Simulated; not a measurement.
CHGe at 2 levels of theory: results, times and hardware

CHGe has 3 atoms, and is taken here with a charge of −1 and with spin multiplicity 1. A run at the r²SCAN-D4/def2-SVPD level (66 basis functions) needed 2.2 s, on 1 thread of an Intel Xeon at 2.5 GHz (Skylake/Cascade Lake). Every run below took under ten seconds.

Neighbour distances: Ge–C 1.72 Å. No bond of normal length joins CGe and H, which come within 2.12 Å. Single points, run with an electronic-structure code. Hardware for each run: 1 thread of an Intel Xeon at 2.5 GHz (Skylake/Cascade Lake).

Method     Basis                     Energy (hartree)  Wall time  Notes
r²SCAN-D4  def2-SVPD (66 functions)  −2115.20842       2.2 s      no search from other starts
HF         STO-3G (24 functions)     −2089.22916       0.42 s

No ratio is drawn from the two times, since the runs differ in settings.

The r²SCAN-D4/def2-SVPD run was launched with:
    dft run input.yaml --threads 1 --pin off --max-ram 2610MiB --events-out events.jsonl --progress --plain --runs-dir runs

Times are wall-clock times, each measured once on a host shared with other jobs, which makes it rough. The program was a development build of December 2026, and later builds may differ in speed. Unless noted, its times include a search for a lower state from other starts. The results hold for the settings shown, and need not be converged.
